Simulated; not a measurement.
# How long does HSE06 take for CuSi63?

The system is a supercell of composition CuSi63 with a charge of +1 per cell. A run at the HSE06 level (64 atoms, 1×1×1 shifted k mesh) finished in 24 s, on one NVIDIA GB300 GPU and 8 threads of an Arm Neoverse V2. Every run below took under a minute.

Cell: 64 atoms, edges of 10.866 Å, angles of 90°, 20.04 Å³ per atom. Single point with forces, populations and analysis of states, run with an electronic-structure code. Settings: plane waves to 420 eV with PAW; a 1×1×1 shifted k mesh; no spin polarisation; symmetry off. HSE06 took 24 s on one NVIDIA GB300 GPU and 8 threads of an Arm Neoverse V2. Result: largest force 0.393 eV/Å.

At one k point in this cell, the results of HSE06 may be off.

Starting cell: 64 atoms, edges of 10.866 Å, angles of 90°, 20.04 Å³ per atom. Its atoms' positions may differ from those above. Relaxation of the atoms, run with an electronic-structure code. Further output: populations. Settings: plane waves to 420 eV with PAW; a 1×1×1 shifted k mesh; no spin polarisation; symmetry off. PBEsol took 4.9 s on one NVIDIA GB300 GPU and 8 threads of an Arm Neoverse V2. Result: gap 0.64 eV.

Each time is the wall time of a single run on a shared host, where other jobs can slow it. Other jobs may have used the GPU too. The times of the program are those of a development build of December 2026. Gaps lie between the cell's highest filled and lowest empty level on the k mesh. Results belong to these settings; their convergence is not shown here.
